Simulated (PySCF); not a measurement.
# WCl6: results and run times by method

WCl6 has 7 atoms, and is taken here with a charge of −1 and with spin multiplicity 2. A run at the CAM-B3LYP level (140 basis functions) needed 19 s in PySCF, on 4 threads of an Arm Neoverse V2, building on an earlier run.

Neighbour distances: W–Cl 2.34 to 2.37 Å. Single points with forces, computed with PySCF 2.14.0. Settings: W def2-SVP with ECP60, Cl def2-SVP (140 functions); unrestricted; density fitting; started from an earlier run. Hardware for each run: 4 threads of an Arm Neoverse V2.

| Method | Energy (hartree) | Wall time |
| --- | --- | --- |
| BLYP | −2827.75086 | 9.3 s |
| BP86 | −2828.18405 | 23 s |
| HF | −2822.83768 | 8.3 s |
| CAM-B3LYP | −2827.80603 | 19 s |

No ratio to BLYP is drawn for CAM-B3LYP, because of a start from an earlier run.

The CAM-B3LYP run was launched with `OMP_NUM_THREADS=4 python run.py`.

Each time is the wall time of a single run on a host shared with other jobs, which makes it rough. Results belong to these settings; their convergence is not shown here.
